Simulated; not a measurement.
# Sr31O32 at 2 levels of theory: results, times and hardware

The system is a supercell of composition Sr31O32 with a charge of +1 per cell. A run at the HSE06 level (63 atoms, 1×1×1 shifted k mesh) needed 5.5 min, on one NVIDIA GB300 GPU and 8 threads of an Arm Neoverse V2. Every run below took under ten minutes.

Cell: 63 atoms, edges of 10.245 Å, angles of 90°, 17.07 Å³ per atom. Single point with forces, populations and analysis of states, run with an electronic-structure code. Settings: plane waves to 420 eV with PAW; a 1×1×1 shifted k mesh; spin-polarised; symmetry off; total moment held. HSE06 took 5.5 min on one NVIDIA GB300 GPU and 8 threads of an Arm Neoverse V2. Result: no gap, largest force 0.169 eV/Å, net moment 1.00 μB.

At one k point in this cell, the results of HSE06 may be off.

Starting cell: 63 atoms, edges of 10.245 Å, angles of 90°, 17.07 Å³ per atom. Its atoms' positions may differ from those above. Relaxation of the atoms, run with an electronic-structure code. Further output: populations. Settings: plane waves to 420 eV with PAW; a 1×1×1 shifted k mesh; spin-polarised; symmetry off. PBEsol took 9.6 s on one NVIDIA GB300 GPU and 8 threads of an Arm Neoverse V2. Result: no gap, net moment 3.00 μB.

The HSE06 run was launched with `dft run in.yaml --threads 8 --pin off --max-ram 118750MiB --runs-dir r --events-out ev --progress --plain --backend cuda --devices 0,`.

Times are wall-clock times, each measured once on a shared host, where other jobs can slow it. Other jobs may have used the GPU too. The program was a development build of December 2026, and later builds may differ in speed. With spin, its times can include a search for a lower state. The 1×1×1 mesh is coarse, and a denser one would cost more. Results belong to these settings; their convergence is not shown here.
